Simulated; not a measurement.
# CH4AlInO: results and run times by method

CH4AlInO (SMILES [CH3][AlH][O][In]) has 8 atoms, and is taken here as neutral and with spin multiplicity 1. A run at the CCSD(T)/def2-SVP level (92 basis functions) took 8.7 s, on 1 thread of an Intel Xeon Platinum 8488C (Sapphire Rapids). Every run below took under a minute.

Neighbour distances include: In–O 2.04 Å, Al–O 1.70 Å, Al–C 1.96 Å, Al–H 1.59 Å. Single points, run with an electronic-structure code. Settings: core potential. Each run used 1 thread of an Intel Xeon Platinum 8488C (Sapphire Rapids).

| Method | Basis | Energy (hartree) | Correlation energy (hartree) | HOMO–LUMO gap (eV) | Dipole (D) | Wall time | Notes |
| --- | --- | --- | --- | --- | --- | --- | --- |
| PBE0 | def2-TZVPD (212 functions) | −548.21115 | – | 5.71 | 2.25 | 11 s | also forces |
| MP2 | def2-TZVPP (210 functions) | −547.11881 | −0.76848 | – | – | 7.2 s | 11 frozen orbitals |
| CCSD(T) | def2-SVP (92 functions) | −546.63654 | −0.51553 | – | – | 8.7 s | 11 frozen orbitals |

No ratio to PBE0/def2-TZVPD is drawn for MP2/def2-TZVPP or CCSD(T)/def2-SVP, since the runs differ in settings.

Another geometry was used too. Neighbour distances include: In–O 2.04 Å, Al–O 1.66 Å, Al–C 2.00 Å, Al–H 1.55 Å. Single point, computed with an electronic-structure code. Settings: def2-SVP (92 functions); no search from other starts; core potential. r²SCAN-D4 took 1.9 s on 1 thread of an Intel Xeon Platinum 8488C (Sapphire Rapids). Result: energy −548.20771 hartree, HOMO–LUMO gap 4.20 eV.

The CCSD(T)/def2-SVP run was launched with `dft run input.yaml --threads 1 --pin off --max-ram 2610MiB --events-out events.jsonl --progress --plain --runs-dir runs`.

Times are wall-clock times, each measured once on a host shared with other jobs, which makes it rough. The program was a development build of December 2026, and later builds may differ in speed. Unless noted, its times include a search for a lower state from other starts. The results hold for the settings shown, and need not be converged.
